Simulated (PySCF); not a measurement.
# Timings for Sm2S3: BLYP, CAM-B3LYP and more

Sm2S3 has 5 atoms, and is taken here as neutral and with spin multiplicity 1. A run at the CAM-B3LYP level (120 basis functions) took 14 s in PySCF, on 2 threads of an Arm Neoverse V1, building on an earlier run.

Neighbour distances: Sm–Sm 3.19 Å, Sm–S 2.61 Å. Single points with forces, computed with PySCF 2.14.0. Settings: Sm lcecp-1-SVP with ECP51, S def2-SVP (120 functions); density fitting; 5 f electrons in the core, outside the multiplicity; started from an earlier run. Hardware for each run: 2 threads of an Arm Neoverse V1.
- BLYP: 10 s; energy −1263.84893 hartree, HOMO–LUMO gap 1.66 eV
- M06-L: 14 s; energy −1263.93667 hartree, HOMO–LUMO gap 2.06 eV
- CAM-B3LYP: 14 s; energy −1263.84981 hartree, HOMO–LUMO gap 4.98 eV
- ωB97X: 15 s; energy −1263.89038 hartree, HOMO–LUMO gap 6.93 eV

No ratio to BLYP is drawn for M06-L, CAM-B3LYP or ωB97X, because of a start from an earlier run.

The CAM-B3LYP run was launched with `OMP_NUM_THREADS=2 python run.py`.

Each time is the wall time of a single run on a shared host, where other jobs can slow it. The results hold for the settings shown, and need not be converged.
